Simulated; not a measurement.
# Timings for CH3Cl2NSn: B97 and B2PLYP

CH3Cl2NSn has 8 atoms, and is taken here with a charge of −1 and with spin multiplicity 2. A run at the B2PLYP/def2-TZVPD level (249 basis functions) took 27 s, on 4 threads of an Intel Xeon Platinum 8488C (Sapphire Rapids). Every run below took under a minute.

Neighbour distances include: Sn–Cl 2.41 to 2.42 Å, Sn–N 2.37 Å, C–N 1.26 Å, N–H 1.02 Å. Single point with forces, run with an electronic-structure code. Settings: STO-3G (58 functions); unrestricted. B97 took 3.1 s on 4 threads of an Intel Xeon Platinum 8488C (Sapphire Rapids). Result: energy −6968.89397 hartree.

Another geometry was used too. Neighbour distances include: Sn–Cl 2.31 to 2.32 Å, Sn–N 2.28 Å, C–N 1.21 Å, N–H 0.98 Å. The geometry need not be a minimum. Single point, computed with an electronic-structure code. Settings: def2-TZVPD (249 functions); unrestricted; core potential. B2PLYP (16 frozen orbitals) took 27 s on 4 threads of an Intel Xeon Platinum 8488C (Sapphire Rapids). Result: energy −1228.98226 hartree.

The B2PLYP/def2-TZVPD run was launched with `dft run in.yaml --threads 4 --pin off --events-out ev --progress --plain --max-ram 10444MiB`.

Each time is the wall time of a single run on a shared host, where other jobs can slow it. The program was a development build of December 2026, and later builds may differ in speed. Unless noted, its times include a search for a lower state from other starts. Results belong to these settings; their convergence is not shown here.
